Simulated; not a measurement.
How long does CCSD(T) take for Si3H10O?

Si3H10O has 14 atoms, and is taken here as neutral and with spin multiplicity 1. A run at the CCSD(T)/def2-TZVPP level (297 basis functions) needed 2.2 min, on 8 threads of an Arm Neoverse V1. Every run below took under five minutes.

Neighbour distances: Si–Si 2.35 Å, Si–O 1.63 to 1.64 Å, Si–H 1.48 to 1.49 Å, H–H 0.75 Å. No bond of normal length joins Si3H8O and H2, which come within 2.83 Å. The geometry need not be a minimum. Single points, computed with an electronic-structure code. Hardware for each run: 8 threads of an Arm Neoverse V1.

Method     Basis                       Energy (hartree)  Correlation energy (hartree)  HOMO–LUMO gap (eV)  Wall time  Notes
LDA        def2-TZVPP (297 functions)  −945.68334        –                             –                   1.1 s
PBE-D4     def2-TZVPP (297 functions)  −949.26445        –                             –                   1.7 s
B97M-V     def2-TZVPP (297 functions)  −949.57151        –                             –                   8.0 s
r²SCAN-D4  def2-TZVPP (297 functions)  −949.69479        –                             –                   3.4 s
HF         STO-3G (42 functions)       −936.46012        –                             –                   0.10 s
B3LYP-D4   def2-TZVPP (297 functions)  −949.91351        –                             –                   2.2 s
PBE0-D4    def2-TZVPP (297 functions)  −949.36243        –                             7.39                2.6 s
ωB97M-V    def2-TZVPP (297 functions)  −949.69461        –                             –                   7.5 s
PBE-QIDH   def2-TZVPP (297 functions)  −949.09437        –                             –                   4.4 s      16 frozen orbitals
MP2        def2-QZVPP (567 functions)  −948.33009        −0.69583                      –                   19 s       16 frozen orbitals
RPA@PBE    def2-TZVPP (297 functions)  −948.74229        −1.20768                      –                   4.2 s      16 frozen orbitals
CCSD(T)    def2-TZVPP (297 functions)  −948.34259        −0.74080                      –                   2.2 min    16 frozen orbitals

At the same numerical settings on the same kind of machine, PBE-QIDH/def2-TZVPP took about 2.6 times as long as PBE-D4/def2-TZVPP, RPA@PBE/def2-TZVPP about 2.5 times and CCSD(T)/def2-TZVPP about 77 times. No ratio to PBE-D4/def2-TZVPP is drawn for MP2/def2-QZVPP, since the runs differ in settings.

The CCSD(T)/def2-TZVPP run was launched with:
    dft run in.yaml --threads 8 --pin off --events-out ev --progress --plain --max-ram 19148MiB

Times are wall-clock times, each measured once on a host shared with other jobs, which makes it rough. The times of the program are those of a development build of December 2026. Unless noted, its times include a search for a lower state from other starts. The results hold for the settings shown, and need not be converged.
